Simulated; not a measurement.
# What PBE and HSE06 cost for Zn15H2O16

The system is a supercell of composition Zn15H2O16 with a charge of −1 per cell. A run at the HSE06 level (33 atoms, 1×1×1 shifted k mesh) needed 77 s, on 8 threads of an Arm Neoverse V2, building on an earlier run.

Cell: 33 atoms, edges of 6.560, 6.560 and 10.588 Å, angles of 90°, 90° and 120°, 11.96 Å³ per atom. Single points with forces, run with an electronic-structure code. Settings: a 1×1×1 shifted k mesh; spin-polarised; total moment held. Each run used 8 threads of an Arm Neoverse V2.

| Method | Basis | Gap (eV) | Largest force (eV/Å) | Net moment (μB) | Wall time | Notes |
| --- | --- | --- | --- | --- | --- | --- |
| PBE | PAW (an earlier set), 550 eV | 0.10 | 0.018 | 1.00 | 8.7 s |  |
| r²SCAN | PAW (an earlier set), 500 eV | 0.12 | 0.396 | 1.00 | 14 s |  |
| HSE06 | PAW (an earlier set), 420 eV | 0.56 | 0.603 | 1.00 | 77 s | started from an earlier run; also populations, field gradients and analysis of states |

No ratio to PBE is drawn for r²SCAN or HSE06, since the runs differ in settings. At one k point in this cell, the results of HSE06 may be off.

The HSE06 run was launched with `dft run input.yaml --threads 8 --pin off --max-ram 19783MiB --backend cpu --events-out ev --progress --plain --runs-dir out`.

Times are wall-clock times, each measured once on a shared host, where other jobs can slow it. The program was a development build of December 2026, and later builds may differ in speed. With spin, its times can include a search for a lower state. Gaps lie between the cell's highest filled and lowest empty level on the k mesh. The 1×1×1 mesh is coarse, and a denser one would cost more. Results belong to these settings; their convergence is not shown here.
